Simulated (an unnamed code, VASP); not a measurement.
# How long does r²SCAN take for K2SnBr4?

The system is a crystal of composition K2SnBr4. A relaxation of cell and atoms at the r²SCAN+rVV10 level (7 atoms, 4×4×6 k mesh) finished in 79 s in the unnamed code, on 4 threads of an Arm Neoverse V1.

Starting cell: 7 atoms, space group P4/mmm, edges of 7.861, 7.861 and 3.983 Å, angles of 90°, 35.16 Å³ per atom. Relaxation of cell and atoms, run with the unnamed code. Settings: plane waves to 500 eV with PAW; a 4×4×6 k mesh; no spin polarisation. r²SCAN+rVV10 took 79 s on 4 threads of an Arm Neoverse V1. Result: relaxed volume 33.94 Å³/atom, no gap.

The cell is the same as at the start above. Single point with forces and stress, computed with VASP 6.6.1. Settings: plane waves to 520 eV with PAW (Br, K_sv, Sn_d); a 4×4×6 k mesh; no spin polarisation; PBEsol. Result: no gap, pressure 0.0 GPa, largest force 0.015 eV/Å.

The r²SCAN+rVV10 run was launched with `dft run input.yaml --threads 4 --pin off --max-ram 4608MiB --backend cpu --events-out ev --progress --plain --runs-dir out`.

Each time is the wall time of a single run on a shared host, where other jobs can slow it. The times of the unnamed code are those of a development build of December 2026. The results hold for the settings shown, and need not be converged.
